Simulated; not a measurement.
# Ga35GeN36: results and run times by method

The system is a supercell of composition Ga35GeN36. A run at the HSE06 level (72 atoms, 1×1×1 shifted k mesh) needed 53 s, on one NVIDIA H100 GPU and 4 threads of an AMD EPYC 7R13 (Zen 3), building on an earlier run.

Cell: 72 atoms, edges of 9.656, 9.656 and 10.487 Å, angles of 90°, 90° and 120°, 11.76 Å³ per atom. Single points with forces, run with an electronic-structure code. Settings: spin-polarised; total moment held. Each one ran with one NVIDIA H100 GPU and 4 threads of an AMD EPYC 7R13 (Zen 3).
- PBE (plane waves to 420 eV with PAW (an earlier set); 2×2×2 shifted mesh; started from an earlier run; also populations, field gradients and analysis of states): 18 s; no gap, largest force 0.090 eV/Å, net moment 1.00 μB
- r²SCAN (plane waves to 500 eV with PAW (an earlier set); 2×2×2 shifted mesh): 6.0 s; no gap, largest force 0.167 eV/Å, net moment 1.00 μB
- HSE06 (plane waves to 420 eV with PAW (an earlier set); 1×1×1 shifted mesh; started from an earlier run; also populations, field gradients and analysis of states): 53 s; gap 0.34 eV, largest force 0.181 eV/Å, net moment 1.00 μB

No ratio to PBE is drawn for r²SCAN or HSE06, since the runs differ in settings. At one k point in this cell, the results of HSE06 may be off.

Times are wall-clock times, each measured once on a shared host, where other jobs can slow it. Other jobs may have used the GPU too. The times of the program are those of a development build of December 2026. With spin, its times can include a search for a lower state. Gaps lie between the cell's highest filled and lowest empty level on the k mesh. The 1×1×1 mesh is coarse, and a denser one would cost more. The results hold for the settings shown, and need not be converged.
